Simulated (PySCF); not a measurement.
# Timings for C6H5BO2SSe: ωB97X-D and PBE0

C6H5BO2SSe (SMILES OB(O)c1cc2[se]ccc2s1) has 16 atoms, and is taken here as neutral and with spin multiplicity 1. An NMR calculation at the PBE0/pcSseg-1 level (243 basis functions) finished in 22 s in PySCF, on 2 threads of an AMD EPYC 9R45 (Zen 5). Every run below took under five minutes.

Neighbour distances include: C–Se 1.87 Å, C–S 1.72 to 1.74 Å, B–O 1.36 to 1.37 Å, C–C 1.36 to 1.43 Å. NMR calculations, run with PySCF 2.14.0 (with in-house routines). Settings: density fitting. Hardware for each run: 2 threads of an AMD EPYC 9R45 (Zen 5).

| Method | Basis | Mean C shielding (ppm) | Mean H shielding (ppm) | HOMO–LUMO gap (eV) | Wall time | Notes |
| --- | --- | --- | --- | --- | --- | --- |
| PBE0 | pcSseg-1 (243 functions) | 43.0 | 25.16 | 5.00 | 22 s | also field gradients and a triplet excitation |
| ωB97X-D | pcSseg-2 (500 functions) | 35.3 | 25.17 | 8.26 | 93 s |  |

No ratio is drawn from the two times, since the runs differ in settings.

Each time is the wall time of a single run on a host shared with other jobs, which makes it rough. The results hold for the settings shown, and need not be converged.
